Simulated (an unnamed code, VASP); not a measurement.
Timings for Na2ZnAlF7: r²SCAN and HSE06

The system is a periodic cell of composition Na2ZnAlF7. A run at the HSE06 level (22 atoms, 2×2×2 k mesh) took 18 min in VASP, on one NVIDIA H100 GPU and 4 MPI ranks on an AMD EPYC 7R13 (Zen 3).

Cell: 22 atoms, space group Imma, edges of 7.176 Å, angles of 121.1°, 90.5° and 118.3°, 11.91 Å³ per atom. Single points with forces and stress, run with VASP 6.6.1. Settings: no spin polarisation.

Method  Basis                           k mesh  Gap (eV)  Pressure (GPa)  Largest force (eV/Å)  Wall time  Hardware                                              Notes
r²SCAN  PAW (Al, F, Na_pv, Zn), 660 eV  4×4×4   5.61      −0.4            0.051                 58 min     1 MPI rank, AMD EPYC (Zen 5)
HSE06   PAW (Al, F, Na_pv, Zn), 520 eV  2×2×2   7.25      1.7             0.126                 18 min     1 × NVIDIA H100 + 4 MPI ranks, AMD EPYC 7R13 (Zen 3)  PRECFOCK = Fast

No cost ratio is given, since the runs differ in hardware and settings. The times of r²SCAN and HSE06 include a first step with PBE, which took 16 min and 3.0 min. A busy host probably lengthened the run of HSE06.

Starting cell: 22 atoms, space group Imma, edges of 7.176 Å, angles of 120.8°, 90.6° and 118.5°, 11.93 Å³ per atom. Relaxation of cell and atoms, run with the unnamed code. Settings: plane waves to 500 eV with PAW (an earlier set); a 4×4×4 k mesh; no spin polarisation; r²SCAN. Result: relaxed volume 11.91 Å³/atom, gap 5.64 eV.

Each step of the HSE06 run was launched with:
    mpirun -np 4 vasp_std > vasp.out

Times are wall-clock times, each measured once on a host shared with other jobs, which makes it rough. Other jobs may have used the GPU too. The unnamed code was a development build of December 2026. Gaps are read on the k mesh, which can miss the band edges. The results hold for the settings shown, and need not be converged.
